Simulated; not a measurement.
# How long does r²SCAN take for Cd3Pb2?

The system is a periodic cell of composition Cd3Pb2. A run at the r²SCAN level (5 atoms, 8×8×6 k mesh) finished in 2.3 min, on 1 thread of an AMD EPYC 9R45 (Zen 5).

Cell: 5 atoms, edges of 5.806, 5.806 and 6.004 Å, angles of 119.3°, 119.3° and 59.7°, 28.85 Å³ per atom. Single points with forces, stress, bands on a path, DOS, Bader charges, populations and fields on a grid, computed with an electronic-structure code. Settings: an 8×8×6 k mesh; no spin polarisation. Each run used 1 thread of an AMD EPYC 9R45 (Zen 5).

| Method | Basis | Gap (eV) | Pressure (GPa) | Largest force (eV/Å) | Wall time |
| --- | --- | --- | --- | --- | --- |
| PBE | PAW, 420 eV | none | 0.0 | 0.002 | 80 s |
| r²SCAN | PAW, 500 eV | none | −1.6 | 0.054 | 2.3 min |

No cost ratio is given, since the runs differ in settings.

The r²SCAN run was launched with `dft run input.yaml --threads 1 --pin off --max-ram 2560MiB --backend cpu --events-out ev --progress --plain --runs-dir out`.

Times are wall-clock times, each measured once on a host shared with other jobs, which makes it rough. The times of the program are those of a development build of December 2026. Results belong to these settings; their convergence is not shown here.
